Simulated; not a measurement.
Timings for CH5KSn: HF and r²SCAN

CH5KSn has 8 atoms, and is taken here as neutral and with spin multiplicity 1. A run at the r²SCAN-D4/def2-SVP level (89 basis functions) took 1.6 s, on 2 threads of an Arm Neoverse V2. Every run below took under ten seconds.

Neighbour distances include: K–Sn 3.32 Å, Sn–C 2.08 Å, K–C 2.84 Å, Sn–H 1.85 Å. No bond of normal length joins CH3KSn, H and H, which come within 0.79 Å. Single points, computed with an electronic-structure code. Each run used 2 threads of an Arm Neoverse V2.

Method     Basis                    Energy (hartree)  Wall time  Notes
r²SCAN-D4  def2-SVP (89 functions)  −855.16871        1.6 s      no search from other starts; core potential
HF         STO-3G (50 functions)    −6596.55124       0.32 s

No cost ratio is given, since the runs differ in settings.

The r²SCAN-D4/def2-SVP run was launched with:
    dft run input.yaml --threads 2 --pin off --max-ram 4350MiB --events-out events.jsonl --progress --plain --runs-dir runs

Each time is the wall time of a single run on a host shared with other jobs, which makes it rough. The program was a development build of December 2026, and later builds may differ in speed. Unless noted, its times include a search for a lower state from other starts. The results hold for the settings shown, and need not be converged.
